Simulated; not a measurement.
# The cost of calculations on C2H8BClSi

C2H8BClSi has 13 atoms, and is taken here with a charge of +1 and with spin multiplicity 2. A run at the revPBE0/def2-SVPD level (175 basis functions) needed 6.0 s, on 4 threads of an Arm Neoverse V1. Every run below took under ten seconds.

Neighbour distances include: C–Cl 1.63 Å, B–Cl 2.27 Å, B–Si 1.75 Å, C–C 1.34 Å. No bond of normal length joins C2H6BClSi, H and H, which come within 1.34 Å. The geometry need not be a minimum. Single point with forces, computed with an electronic-structure code. Settings: def2-SVPD (175 functions); restricted open-shell; no search from other starts; density fitting. revPBE0 took 6.0 s on 4 threads of an Arm Neoverse V1. Result: energy −854.52267 hartree.

Another geometry was used too. Neighbour distances include: C–Cl 1.79 Å, B–Cl 2.08 Å, B–Si 2.07 Å, C–C 1.58 Å. The geometry need not be a minimum. Single point with forces, run with an electronic-structure code. Settings: STO-3G (41 functions); unrestricted. RPBE took 1.8 s on 4 threads of an Arm Neoverse V1. Result: energy −845.56915 hartree.

The revPBE0/def2-SVPD run was launched with `dft run in.yaml --threads 4 --pin off --events-out ev --progress --plain --max-ram 10444MiB`.

Each time is the wall time of a single run on a host shared with other jobs, which makes it rough. The times of the program are those of a development build of December 2026. Unless noted, its times include a search for a lower state from other starts. The results hold for the settings shown, and need not be converged.
